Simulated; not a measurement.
# What LDA and PBE0 cost for C3H7CdCl

C3H7CdCl has 12 atoms, and is taken here with a charge of −1 and with spin multiplicity 2. A run at the PBE0/def2-TZVPD level (260 basis functions) needed 19 s, on 2 threads of an Arm Neoverse V1. Every run below took under a minute.

Neighbour distances: Cd–Cl 2.31 Å, Cd–C 2.13 Å, C–C 1.52 Å, C–H 1.10 to 1.11 Å. Single point, computed with an electronic-structure code. Settings: def2-TZVPD (260 functions); unrestricted; no search from other starts; core potential. PBE0 took 19 s on 2 threads of an Arm Neoverse V1. Result: energy −746.27419 hartree.

Another geometry was used too. Neighbour distances: Cd–Cl 2.37 Å, Cd–C 2.23 Å, C–C 1.43 to 1.57 Å, C–H 0.96 to 1.18 Å. The geometry need not be a minimum. Single point, run with an electronic-structure code. Settings: def2-TZVPD (260 functions); unrestricted; scalar-relativistic; core potential. LDA took 4.3 s on 4 threads of an Intel Xeon 6975P-C (Granite Rapids). Result: energy −744.91692 hartree.

The PBE0 run was launched with `dft run input.yaml --threads 2 --pin off --max-ram 6090MiB --events-out events.jsonl --progress --plain --runs-dir runs`.

Times are wall-clock times, each measured once on a shared host, where other jobs can slow it. The times of the program are those of a development build of December 2026. Unless noted, its times include a search for a lower state from other starts. The results hold for the settings shown, and need not be converged.
